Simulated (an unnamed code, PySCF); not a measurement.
# C3H9Si at 6 levels of theory: results, times and hardware

C3H9Si (SMILES C[Si+](C)C) has 13 atoms, and is taken here with a charge of +1 and with spin multiplicity 1. A run at the CCSD(T)/def2-SVP level (105 basis functions) finished in 12 s in the unnamed code, on 1 thread of an AMD EPYC 7R43 (Zen 3).

Neighbour distances: Si–C 1.84 Å, C–H 1.09 to 1.10 Å. Single points, computed with the unnamed code. Each run used 1 thread of an AMD EPYC 7R43 (Zen 3).
- PBE0 (def2-TZVPD, 235 functions; also forces): 14 s; energy −408.75859 hartree, HOMO–LUMO gap 7.21 eV
- MP2 (def2-TZVPP, 261 functions; 8 frozen orbitals): 9.9 s; energy −408.23737 hartree, correlation energy −0.63055 hartree
- CCSD(T) (def2-SVP, 105 functions; 8 frozen orbitals): 12 s; energy −407.95861 hartree, correlation energy −0.58871 hartree

No ratio to PBE0/def2-TZVPD is drawn for MP2/def2-TZVPP or CCSD(T)/def2-SVP, since the runs differ in settings.

Another geometry was used too. Neighbour distances: Si–C 1.88 Å, C–H 1.09 Å. Single points with forces, computed with PySCF 2.14.0. Hardware for each run: 1 thread of an Intel Xeon Platinum 8375C (Ice Lake).
- PBE (6-31G, 58 functions): energy −408.58144 hartree, HOMO–LUMO gap 4.70 eV
- r²SCAN (6-31G**, 105 functions): energy −408.85791 hartree, HOMO–LUMO gap 5.30 eV
- B3LYP (6-31G**, 105 functions): energy −408.99122 hartree, HOMO–LUMO gap 6.48 eV

The CCSD(T)/def2-SVP run was launched with `dft run input.yaml --threads 1 --pin off --max-ram 2610MiB --events-out events.jsonl --progress --plain --runs-dir runs`.

Each time is the wall time of a single run on a host shared with other jobs, which makes it rough. The unnamed code was a development build of December 2026, and later builds may differ in speed. Unless noted, its times include a search for a lower state from other starts. Results belong to these settings; their convergence is not shown here.
